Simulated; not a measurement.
# How long does RPA@HSE06 take for C2H4ClFOSi?

C2H4ClFOSi has 10 atoms, and is taken here with a charge of +1 and with spin multiplicity 2. A run at the RPA@HSE06/pcseg-2 level (244 basis functions) took 29 s, on 4 threads of an Intel Xeon Platinum 8259CL (Cascade Lake). Every run below took under five minutes.

Neighbour distances include: C–Cl 1.76 Å, Si–O 1.69 Å, Si–C 1.82 to 1.84 Å, C–F 1.35 Å. Single points, run with an electronic-structure code. Each run used 4 threads of an Intel Xeon Platinum 8259CL (Cascade Lake).
- wPBEh (cc-pVTZ, 244 functions; unrestricted; density fitting): 20 s; energy −1002.66522 hartree
- ωB97M-V (aug-cc-pVTZ, 376 functions; unrestricted; scalar-relativistic; also forces): 75 s; energy −1004.97359 hartree
- RPA@HSE06 (pcseg-2, 244 functions; 14 frozen orbitals; restricted open-shell): 29 s; energy −1002.11687 hartree, correlation energy −1.60878 hartree

No ratio to wPBEh/cc-pVTZ is drawn for ωB97M-V/aug-cc-pVTZ or RPA@HSE06/pcseg-2, since the runs differ in settings.

The RPA@HSE06/pcseg-2 run was launched with `dft run in.yaml --threads 4 --pin off --events-out ev --progress --plain --max-ram 10444MiB`.

Each time is the wall time of a single run on a host shared with other jobs, which makes it rough. The program was a development build of December 2026, and later builds may differ in speed. Unless noted, its times include a search for a lower state from other starts. Results belong to these settings; their convergence is not shown here.
